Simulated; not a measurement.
What HF and r²SCAN cost for BeAlSbHF

BeAlSbHF has 5 atoms, and is taken here as neutral and with spin multiplicity 3, which need not be its ground state. A run at the r²SCAN-D4/def2-SVP level (72 basis functions) needed 4.5 s, on 1 thread of an Arm Neoverse V1. Every run below took under ten seconds.

Neighbour distances: Al–Sb 2.61 Å, Be–Al 2.29 Å, Be–F 1.39 Å, Al–H 1.60 Å. Single points, run with an electronic-structure code. Settings: unrestricted. Hardware for each run: 1 thread of an Arm Neoverse V1.

Method     Basis                    Energy (hartree)  Wall time  Notes
r²SCAN-D4  def2-SVP (72 functions)  −597.76136        4.5 s      no search from other starts; core potential
HF         STO-3G (47 functions)    −6603.54217       1.6 s

No ratio is drawn from the two times, since the runs differ in settings.

The r²SCAN-D4/def2-SVP run was launched with:
    dft run input.yaml --threads 1 --pin off --max-ram 2610MiB --events-out events.jsonl --progress --plain --runs-dir runs

Times are wall-clock times, each measured once on a shared host, where other jobs can slow it. The times of the program are those of a development build of December 2026. Unless noted, its times include a search for a lower state from other starts. Results belong to these settings; their convergence is not shown here.
